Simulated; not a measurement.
# What PBE and CCSD(T) cost for Cu4H5

Cu4H5 has 9 atoms, and is taken here as neutral and with spin multiplicity 2. A run at the CCSD(T)/def2-SVP level (149 basis functions) finished in 2.3 min, on 4 threads of an Arm Neoverse V1, building on an earlier run.

Neighbour distances: Cu–Cu 2.32 to 3.28 Å, Cu–H 1.65 to 1.84 Å. Single points, computed with an electronic-structure code. Settings: unrestricted; no search from other starts; started from an earlier run. Each one ran with 4 threads of an Arm Neoverse V1.

| Method | Basis | Energy (hartree) | Correlation energy (hartree) | Dipole (D) | Wall time | Notes |
| --- | --- | --- | --- | --- | --- | --- |
| LDA | def2-TZVP (210 functions) | −6554.11464 | – | – | 3.7 s |  |
| PBE-D4 | def2-TZVP (210 functions) | −6564.19718 | – | 0.44 | 9.0 s | also forces |
| r²SCAN-D4 | def2-TZVP (210 functions) | −6565.12370 | – | – | 22 s |  |
| LC-ωPBE | def2-TZVP (210 functions) | −6564.31613 | – | – | 12 s |  |
| PBE0-D4 | def2-TZVP (210 functions) | −6564.15896 | – | – | 15 s |  |
| B2PLYP | def2-TZVP (210 functions) | −6563.91795 | – | – | 22 s | 36 frozen orbitals |
| MP2 | def2-TZVP (210 functions) | −6560.46526 | −1.91524 | – | 14 s | 36 frozen orbitals |
| CCSD(T) | def2-SVP (149 functions) | −6558.98934 | −1.34930 | – | 2.3 min | 36 frozen orbitals |

No ratio to PBE-D4/def2-TZVP is drawn for the higher levels, since the runs differ in settings.

The CCSD(T)/def2-SVP run was launched with `dft run in.yaml --threads 4 --pin off --events-out ev --progress --plain --max-ram 4787MiB`.

Each time is the wall time of a single run on a host shared with other jobs, which makes it rough. The times of the program are those of a development build of December 2026. Results belong to these settings; their convergence is not shown here.
